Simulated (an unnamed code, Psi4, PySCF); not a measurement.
# What PBE cost for BH3Cl

BH3Cl has 5 atoms, and is taken here as neutral and with spin multiplicity 2.

Neighbour distances: B–Cl 1.87 Å, B–H 1.21 Å. Single points, computed with the unnamed code. Settings: STO-3G (17 functions); unrestricted. Each one ran with 1 thread of an Intel Xeon Platinum 8259CL (Cascade Lake).

| Method | Energy (hartree) | Correlation energy (hartree) | Wall time | Notes |
| --- | --- | --- | --- | --- |
| PBE | −481.19912 | – | 8.7 s |  |
| SVWN5 | −479.60262 | – | 4.5 s |  |
| r²SCAN | −481.42287 | – | 23 s |  |
| HF | −480.59320 | – | 0.93 s |  |
| BHLYP | −481.44101 | – | 10 s |  |
| HSE06 | −481.26314 | – | 21 s |  |
| PBE0 | −481.27294 | – | 6.6 s |  |
| B2PLYP | −481.21460 | – | 6.3 s | 6 frozen orbitals |
| MP2 | −480.64048 | −0.04729 | 1.1 s | 6 frozen orbitals |
| CCSD(T) | −480.66518 | −0.07198 | 1.4 s | 6 frozen orbitals |
| CCSDT | −480.66576 | −0.07256 | 2.9 s | 6 frozen orbitals |
| CCSDT(Q) | −480.66576 | −0.07256 | 3.9 s | 6 frozen orbitals |
| CCSDTQ | −480.66576 | −0.07257 | 85 s | 6 frozen orbitals |
| full CI | −480.66576 | – | 5.4 s | 6 frozen orbitals |

No ratio to PBE is drawn for the higher levels, because of different settings or searches for a lower state. CCSDTQ lies 0.58 millihartree below CCSD(T).

The geometry is the same as above. Single points, computed with Psi4 1.11. Settings: cc-pVTZ (106 functions); unrestricted.

| Method | Energy (hartree) | Correlation energy (hartree) | Dipole (D) | Notes |
| --- | --- | --- | --- | --- |
| M06-L | −486.80094 | – | 0.54 |  |
| HF | −485.86297 | – | 2.34 |  |
| ωB97X-V | −486.71779 | – | 0.66 |  |
| DSD-PBEP86 | −486.41164 | – | – | 6 frozen orbitals |
| MP2 | −486.16926 | −0.30629 | – | 6 frozen orbitals |
| MP3 | −486.20519 | −0.34222 | – | 6 frozen orbitals |

The geometry is the same as above. Single points, computed with PySCF 2.14.0. Settings: STO-6G (17 functions); unrestricted. Each one ran with 1 thread of an Arm Neoverse V1.

| Method | Energy (hartree) | Correlation energy (hartree) | Dipole (D) | Notes |
| --- | --- | --- | --- | --- |
| r²SCAN | −485.11767 | – | 0.46 |  |
| PBE0 | −484.95765 | – | 0.55 |  |
| B2PLYP | −484.89803 | – | – | 6 frozen orbitals |
| MP2 | −484.30741 | −0.04764 | – | 6 frozen orbitals |
| CISD | −484.32859 | −0.06882 | – | 6 frozen orbitals |
| CCSD(T) | −484.33236 | −0.07259 | – | 6 frozen orbitals |
| CCSDT | −484.33295 | −0.07318 | – | 6 frozen orbitals |

CCSDT lies 0.59 millihartree below CCSD(T).

The MP3/cc-pVTZ run was launched with `psi4 -n 1 bclh3.dat bclh3.out`.

Each time is the wall time of a single run on a host shared with other jobs, which makes it rough. The times of the unnamed code are those of a development build of December 2026. Unless noted, its times include a search for a lower state from other starts. The results hold for the settings shown, and need not be converged.
